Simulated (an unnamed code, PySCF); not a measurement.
# How long does CCSD(T) take for C6H3N?

C6H3N (SMILES C#CC#CCC#N) has 10 atoms, and is taken here as neutral and with spin multiplicity 1. A run at the CCSD(T)/def2-SVP level (113 basis functions) needed 13 s in the unnamed code, on 2 threads of an Intel Xeon at 2.7 GHz.

Neighbour distances: C–N 1.16 Å, C–C 1.22 to 1.47 Å, C–H 1.07 to 1.10 Å. Single points, run with the unnamed code. Hardware for each run: 2 threads of an Intel Xeon at 2.7 GHz.

| Method | Basis | Energy (hartree) | Correlation energy (hartree) | Wall time | Notes |
| --- | --- | --- | --- | --- | --- |
| MP2 | def2-TZVPP (259 functions) | −284.46040 | −1.09458 | 8.7 s | 7 frozen orbitals |
| CCSD(T) | def2-SVP (113 functions) | −284.02480 | −0.97913 | 13 s | 7 frozen orbitals |

No cost ratio is given, since the runs differ in settings.

Another geometry was used too. Neighbour distances: C–N 1.14 Å, C–C 1.20 to 1.45 Å, C–H 1.05 to 1.10 Å. NMR calculation with field gradients and fields on a grid, run with PySCF 2.14.0 (with in-house routines). Settings: pcSseg-1 (134 functions); density fitting; PBE0. Result: mean C shielding 116.8 ppm, mean H shielding 29.03 ppm, HOMO–LUMO gap 6.67 eV.

Neighbour distances: C–N 1.14 Å, C–C 1.20 to 1.45 Å, C–H 1.05 to 1.10 Å. Single point, computed with the unnamed code. Settings: def2-SVP (113 functions); no search from other starts. r²SCAN-D4 took 1.4 s on 2 threads of an Intel Xeon at 2.7 GHz. Result: energy −284.64861 hartree.

The CCSD(T)/def2-SVP run was launched with `dft run input.yaml --threads 2 --pin off --max-ram 4350MiB --events-out events.jsonl --progress --plain --runs-dir runs`.

Each time is the wall time of a single run on a host shared with other jobs, which makes it rough. The unnamed code was a development build of December 2026, and later builds may differ in speed. Unless noted, its times include a search for a lower state from other starts. Results belong to these settings; their convergence is not shown here.
